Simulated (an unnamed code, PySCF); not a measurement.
# The cost of calculations on CH6Ge

CH6Ge has 8 atoms, and is taken here as neutral and with spin multiplicity 1. A run at the ωB97M-V/def2-TZVPP level (163 basis functions) needed 72 s in PySCF, on 2 threads of an AMD EPYC (Zen 3).

Neighbour distances at the start: Ge–C 2.33 Å, Ge–H 1.59 to 1.77 Å, C–H 1.09 to 1.18 Å. Geometry optimisation, computed with the unnamed code. Settings: def2-TZVP (115 functions), PBE0-D4. Result: energy −2118.35763 hartree, dipole 1.15 D.

Another geometry was used too. Neighbour distances: Ge–C 2.37 Å, Ge–H 1.63 to 1.82 Å, C–H 1.08 to 1.25 Å. Single point, run with PySCF 2.14.0. Settings: def2-TZVPP (163 functions); density fitting. ωB97M-V took 72 s on 2 threads of an AMD EPYC (Zen 3). Result: energy −2118.49838 hartree, HOMO–LUMO gap 9.64 eV, dipole 2.39 D.

The ωB97M-V/def2-TZVPP run was launched with `python input.py`.

Each time is the wall time of a single run on a shared host, where other jobs can slow it. The results hold for the settings shown, and need not be converged.
